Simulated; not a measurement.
# Ba4ZrSn3O12: results and run times by method

The system is a periodic cell of composition Ba4ZrSn3O12. A run at the HSE06 level (40 atoms, 1×1×1 k mesh) finished in 66 s, on 7 threads of an Arm Neoverse V2. Every run below took under five minutes.

Cell: 40 atoms, edges of 8.271 Å, angles of 90°, 14.15 Å³ per atom. Single points with forces, populations and analysis of states, computed with an electronic-structure code. Settings: a 1×1×1 k mesh; no spin polarisation. Hardware for each run: 7 threads of an Arm Neoverse V2.
- r²SCAN (plane waves to 500 eV with PAW): 10 s; gap 3.13 eV, largest force 0.383 eV/Å
- HSE06 (plane waves to 420 eV with PAW): 66 s; gap 4.09 eV, largest force 0.299 eV/Å

No ratio is drawn from the two times, since the runs differ in settings.

The HSE06 run was launched with `dft run in.yaml --threads 7 --pin off --max-ram 13300MiB --runs-dir r --events-out ev --progress --plain`.

Each time is the wall time of a single run on a shared host, where other jobs can slow it. The program was a development build of December 2026, and later builds may differ in speed. Gaps are read on the k mesh, which can miss the band edges. The 1×1×1 mesh is coarse, and a denser one would cost more. Results belong to these settings; their convergence is not shown here.
